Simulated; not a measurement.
The cost of calculations on Al15N15H36

Al15N15H36 has 66 atoms, and is taken here with a charge of +1 and with spin multiplicity 2. A run at the PBE0-D4/def2-SVP level (660 basis functions) finished in 19 s, on one NVIDIA H100 GPU and 4 threads of an AMD EPYC 7R13 (Zen 3). Every run below took under a minute.

Neighbour distances: Al–Al 2.97 to 2.99 Å, Al–N 1.88 to 2.00 Å, Al–H 1.60 to 1.64 Å, N–H 1.03 to 1.04 Å. Single points, run with an electronic-structure code. Settings: def2-SVP (660 functions); unrestricted; no search from other starts; density fitting. Each run used one NVIDIA H100 GPU and 4 threads of an AMD EPYC 7R13 (Zen 3).

Method   Energy (hartree)  Wall time  Notes
BLYP-D4  −4478.85119       18 s       started from an earlier run
PBE-D4   −4475.98012       14 s       started from an earlier run
PBE0-D4  −4476.42171       19 s

No ratio to PBE-D4 is drawn for PBE0-D4, since the runs differ in settings.

The PBE0-D4 run was launched with:
    dft run in.yaml --threads 4 --pin off --events-out ev --progress --plain --max-ram 66560MiB --backend cuda --devices 0, --max-vram 37GiB

Times are wall-clock times, each measured once on a host shared with other jobs, which makes it rough. Other jobs may have used the GPU too. The times of the program are those of a development build of December 2026. Results belong to these settings; their convergence is not shown here.
